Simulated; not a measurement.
# The cost of calculations on C5H6BF3

C5H6BF3 (SMILES C=C(C)C(=CF)B(F)F) has 15 atoms, and is taken here as neutral and with spin multiplicity 1. A run at the CCSD(T)/def2-SVP level (156 basis functions) needed 68 s, on 4 threads of an Arm Neoverse V1.

Neighbour distances include: C–F 1.33 Å, B–F 1.32 to 1.33 Å, C–C 1.35 to 1.51 Å, B–C 1.55 Å. Single points, run with an electronic-structure code. Each one ran with 4 threads of an Arm Neoverse V1.

| Method | Basis | Energy (hartree) | Correlation energy (hartree) | Wall time | Notes |
| --- | --- | --- | --- | --- | --- |
| MP2 | def2-TZVPP (363 functions) | −517.78533 | −1.64116 | 13 s | 9 frozen orbitals |
| CCSD(T) | def2-SVP (156 functions) | −516.91809 | −1.38834 | 68 s | 9 frozen orbitals |

No cost ratio is given, since the runs differ in settings.

Another geometry was used too. Neighbour distances include: C–F 1.33 Å, B–F 1.32 Å, C–C 1.33 to 1.50 Å, B–C 1.56 Å. Single point, run with an electronic-structure code. Settings: def2-SVP (156 functions); no search from other starts. r²SCAN-D4 took 2.2 s on 4 threads of an Arm Neoverse V1. Result: energy −517.96331 hartree.

The CCSD(T)/def2-SVP run was launched with `dft run input.yaml --threads 4 --pin off --max-ram 7830MiB --events-out events.jsonl --progress --plain --runs-dir runs`.

Times are wall-clock times, each measured once on a shared host, where other jobs can slow it. The times of the program are those of a development build of December 2026. Unless noted, its times include a search for a lower state from other starts. Results belong to these settings; their convergence is not shown here.
